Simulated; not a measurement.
# How long does CCSD(T) take for C2H4Cl2O?

C2H4Cl2O (SMILES CC(O)(Cl)Cl) has 9 atoms, and is taken here as neutral and with spin multiplicity 1. A run at the CCSD(T)/def2-TZVPP level (233 basis functions) took 92 s, on 4 threads of an Arm Neoverse V2. Every run below took under five minutes.

Neighbour distances include: C–Cl 1.81 Å, C–O 1.36 Å, C–C 1.50 Å, O–H 0.96 Å. Single points, run with an electronic-structure code. Each run used 4 threads of an Arm Neoverse V2.

| Method | Basis | Energy (hartree) | Correlation energy (hartree) | HOMO–LUMO gap (eV) | Dipole (D) | Wall time | Notes |
| --- | --- | --- | --- | --- | --- | --- | --- |
| LDA | def2-TZVPP (233 functions) | −1070.11015 | – | 5.62 | – | 0.95 s |  |
| revPBE-D4 | def2-TZVPP (233 functions) | −1074.15154 | – | 5.73 | – | 1.5 s |  |
| B97M-V | def2-TZVPP (233 functions) | −1074.08202 | – | 6.46 | – | 7.0 s |  |
| r²SCAN-D4 | def2-TZVPP (233 functions) | −1074.20147 | – | 6.25 | 1.07 | 3.5 s | also forces |
| HSE06-D4 | def2-TZVPP (233 functions) | −1073.84955 | – | 7.47 | – | 2.4 s |  |
| LC-ωPBE | def2-TZVPP (233 functions) | −1073.99887 | – | 13.58 | – | 1.9 s |  |
| PBE0-D4 | def2-TZVPP (233 functions) | −1073.87326 | – | 8.26 | – | 2.2 s |  |
| B2PLYP | def2-TZVPP (233 functions) | −1073.95990 | – | – | – | 3.8 s | 13 frozen orbitals |
| MP2 | def2-QZVPP (431 functions) | −1073.09280 | −1.04782 | – | – | 14 s | 13 frozen orbitals |
| RPA@PBE | def2-TZVPP (233 functions) | −1073.50184 | −1.54794 | – | – | 4.0 s | 13 frozen orbitals |
| CCSD(T) | def2-TZVPP (233 functions) | −1073.06635 | −1.05384 | – | – | 92 s | 13 frozen orbitals |

With matching settings and hardware, B2PLYP/def2-TZVPP took about 2.5 times as long as revPBE-D4/def2-TZVPP, RPA@PBE/def2-TZVPP about 2.7 times and CCSD(T)/def2-TZVPP about 61 times. No ratio to revPBE-D4/def2-TZVPP is drawn for r²SCAN-D4/def2-TZVPP or MP2/def2-QZVPP, since the runs differ in settings.

The CCSD(T)/def2-TZVPP run was launched with `dft run in.yaml --threads 4 --pin off --events-out ev --progress --plain --max-ram 10444MiB`.

Times are wall-clock times, each measured once on a host shared with other jobs, which makes it rough. The program was a development build of December 2026, and later builds may differ in speed. Unless noted, its times include a search for a lower state from other starts. Results belong to these settings; their convergence is not shown here.
